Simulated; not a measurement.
# The cost of calculations on CH5FOSSi

CH5FOSSi (SMILES C[Si](O)(F)S) has 10 atoms, and is taken here as neutral and with spin multiplicity 1. A run at the CCSD(T)/def2-TZVPP level (247 basis functions) finished in 2.5 min, on 4 threads of an Arm Neoverse V1. Every run below took under five minutes.

Neighbour distances include: Si–S 2.12 Å, Si–F 1.60 Å, Si–O 1.63 Å, Si–C 1.84 Å. Single points, run with an electronic-structure code. Each one ran with 4 threads of an Arm Neoverse V1.

| Method | Basis | Energy (hartree) | Correlation energy (hartree) | HOMO–LUMO gap (eV) | Dipole (D) | Wall time | Notes |
| --- | --- | --- | --- | --- | --- | --- | --- |
| LDA | def2-TZVPP (247 functions) | −900.07294 | – | 5.92 | – | 1.2 s |  |
| revPBE-D4 | def2-TZVPP (247 functions) | −903.97057 | – | 5.98 | – | 1.9 s |  |
| B97M-V | def2-TZVPP (247 functions) | −903.92932 | – | 6.54 | – | 9.0 s |  |
| r²SCAN-D4 | def2-TZVPP (247 functions) | −904.00990 | – | 6.61 | 1.62 | 4.8 s | also forces |
| HSE06-D4 | def2-TZVPP (247 functions) | −903.65680 | – | 7.38 | – | 3.4 s |  |
| PBE0-D4 | def2-TZVPP (247 functions) | −903.68110 | – | 8.16 | – | 3.1 s |  |
| r²SCAN0-D4 | def2-TZVPP (247 functions) | −903.97530 | – | 8.61 | – | 5.5 s |  |
| B2PLYP | def2-TZVPP (247 functions) | −903.77667 | – | – | – | 5.5 s | 13 frozen orbitals |
| MP2 | def2-QZVPP (461 functions) | −902.91869 | −1.04315 | – | – | 20 s | 13 frozen orbitals |
| RPA@PBE | def2-TZVPP (247 functions) | −903.31937 | −1.53688 | – | – | 4.8 s | 13 frozen orbitals |
| CCSD(T) | def2-TZVPP (247 functions) | −902.88071 | −1.03619 | – | – | 2.5 min | 13 frozen orbitals |

With matching settings and hardware, B2PLYP/def2-TZVPP took about 4.4 times as long as LDA/def2-TZVPP, RPA@PBE/def2-TZVPP about 3.8 times and CCSD(T)/def2-TZVPP about 120 times. No ratio to LDA/def2-TZVPP is drawn for r²SCAN-D4/def2-TZVPP or MP2/def2-QZVPP, since the runs differ in settings.

The CCSD(T)/def2-TZVPP run was launched with `dft run in.yaml --threads 4 --pin off --events-out ev --progress --plain --max-ram 10444MiB`.

Times are wall-clock times, each measured once on a host shared with other jobs, which makes it rough. The times of the program are those of a development build of December 2026. Unless noted, its times include a search for a lower state from other starts. Results belong to these settings; their convergence is not shown here.
